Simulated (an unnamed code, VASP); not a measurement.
# How long does r²SCAN take for ZrSi2Sb4?

The system is a crystal of composition ZrSi2Sb4. A relaxation of cell and atoms at the r²SCAN+rVV10 level (7 atoms, 4×4×4 k mesh) needed 84 s in the unnamed code, on 4 threads of an Arm Neoverse V1.

Starting cell: 7 atoms, space group P-42m, edges of 5.617, 5.617 and 6.592 Å, angles of 90°, 29.70 Å³ per atom. Relaxation of cell and atoms, run with the unnamed code. Further output: fields on a grid. Settings: plane waves to 500 eV with PAW; a 4×4×4 k mesh; no spin polarisation. r²SCAN+rVV10 took 84 s on 4 threads of an Arm Neoverse V1. Result: relaxed volume 30.58 Å³/atom, no gap.

The cell is the same as at the start above. Single point with forces, stress and fields on a grid, computed with VASP 6.6.1. Settings: plane waves to 520 eV with PAW (Sb, Si, Zr_sv); a 4×4×4 k mesh; no spin polarisation; PBEsol. Result: no gap, pressure 0.3 GPa, largest force 0.063 eV/Å.

The r²SCAN+rVV10 run was launched with `dft run input.yaml --threads 4 --pin off --max-ram 4608MiB --backend cpu --events-out ev --progress --plain --runs-dir out`.

Times are wall-clock times, each measured once on a shared host, where other jobs can slow it. The times of the unnamed code are those of a development build of December 2026. Results belong to these settings; their convergence is not shown here.
